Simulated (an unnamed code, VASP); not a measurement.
# How long does HSE06 take for Pt3Se6?

The system is a slab of composition Pt3Se6. A run at the HSE06 level (9 atoms, 6×6×1 k mesh) took 42 min in VASP, with 4 MPI ranks on an Intel Xeon Platinum 8488C (Sapphire Rapids).

Cell: 9 atoms, edges of 3.748, 3.748 and 30.655 Å, angles of 90°, 90° and 120°. Single points with forces, stress, bands on a path and fields on a grid, run with VASP 6.6.1. Settings: plane waves to 520 eV with PAW (Pt, Se); no spin polarisation.

| Method | k mesh | Gap (eV) | Largest force (eV/Å) | Wall time | Hardware | Notes |
| --- | --- | --- | --- | --- | --- | --- |
| PBE-D3(BJ) | 6×6×1 | 0.05 | 0.078 | 73 s | 4 MPI ranks, Intel Xeon Platinum 8488C (Sapphire Rapids) |  |
| r²SCAN | 9×9×1 | – | 0.291 | 22 min | 4 MPI ranks, Intel Xeon Platinum 8375C (Ice Lake) |  |
| HSE06 | 6×6×1 | 0.37 | 0.565 | 42 min | 4 MPI ranks, Intel Xeon Platinum 8488C (Sapphire Rapids) | PRECFOCK = Fast |

At the same numerical settings on the same kind of machine, HSE06 took about 34 times as long as PBE-D3(BJ). No ratio to PBE-D3(BJ) is drawn for r²SCAN, since the runs differ in hardware and settings. The gap is 0.32 eV wider with HSE06 than with PBE-D3(BJ). The time of HSE06 includes a first step with PBE, which took 50 s. A busy host probably lengthened the run of r²SCAN.

Another structure of this composition, at the start: 9 atoms, edges of 3.747, 3.747 and 44.851 Å, angles of 90°, 90° and 120°. Relaxations of the atoms and part of the cell, run with the unnamed code. Settings: a 12×12×1 k mesh; no spin polarisation. Each run used 4 threads of an Arm Neoverse V2.

| Method | Basis | Gap (eV) |
| --- | --- | --- |
| LDA | PAW (an earlier set), 420 eV | none |
| r²SCAN-D3(BJ) | PAW (an earlier set), 500 eV | 0.43 |

Each step of the HSE06 run was launched with `mpirun -np 4 vasp_std > vasp.out`.

Times are wall-clock times, each measured once on a shared host, where other jobs can slow it. Gaps lie between the cell's highest filled and lowest empty level on the k mesh. The results hold for the settings shown, and need not be converged.
